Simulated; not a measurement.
# C2H5ClSSi at 8 levels of theory: results, times and hardware

C2H5ClSSi (SMILES C=C(S)[SiH2]Cl) has 10 atoms, and is taken here as neutral and with spin multiplicity 1. A run at the CCSD(T)/def2-TZVPP level (258 basis functions) finished in 2.5 min, on 4 threads of an Arm Neoverse V1. Every run below took under five minutes.

Neighbour distances include: Si–Cl 2.05 Å, C–S 1.75 Å, Si–C 1.86 Å, C–C 1.34 Å. Single points, run with an electronic-structure code. Each run used 4 threads of an Arm Neoverse V1.

| Method | Basis | Energy (hartree) | Correlation energy (hartree) | HOMO–LUMO gap (eV) | Dipole (D) | Wall time | Notes |
| --- | --- | --- | --- | --- | --- | --- | --- |
| PBE-D4 | def2-TZVPP (258 functions) | −1226.59045 | – | 3.95 | 2.11 | 2.9 s | also forces |
| r²SCAN-D4 | def2-TZVPP (258 functions) | −1227.06940 | – | 4.33 | 2.22 | 6.0 s | also forces |
| B3LYP-D4 | def2-TZVPP (258 functions) | −1227.27246 | – | 5.54 | 2.20 | 6.5 s | also forces |
| PBE0-D4 | def2-TZVPP (258 functions) | −1226.69714 | – | 5.94 | – | 3.8 s |  |
| ωB97X-V | def2-TZVPP (258 functions) | −1227.00132 | – | 10.36 | – | 9.0 s |  |
| B2PLYP | def2-TZVPP (258 functions) | −1226.74804 | – | – | – | 6.5 s | 17 frozen orbitals |
| MP2 | def2-QZVPP (474 functions) | −1225.61866 | −0.87563 | – | – | 31 s | 17 frozen orbitals |
| CCSD(T) | def2-TZVPP (258 functions) | −1225.61671 | −0.91023 | – | – | 2.5 min | 17 frozen orbitals |

With matching settings and hardware, r²SCAN-D4/def2-TZVPP took about 2.1 times as long as PBE-D4/def2-TZVPP, and B3LYP-D4/def2-TZVPP about 2.2 times. No ratio to PBE-D4/def2-TZVPP is drawn for the other higher levels, since the runs differ in settings.

The CCSD(T)/def2-TZVPP run was launched with `dft run in.yaml --threads 4 --pin off --events-out ev --progress --plain --max-ram 10444MiB`.

Times are wall-clock times, each measured once on a shared host, where other jobs can slow it. The times of the program are those of a development build of December 2026. Unless noted, its times include a search for a lower state from other starts. The results hold for the settings shown, and need not be converged.
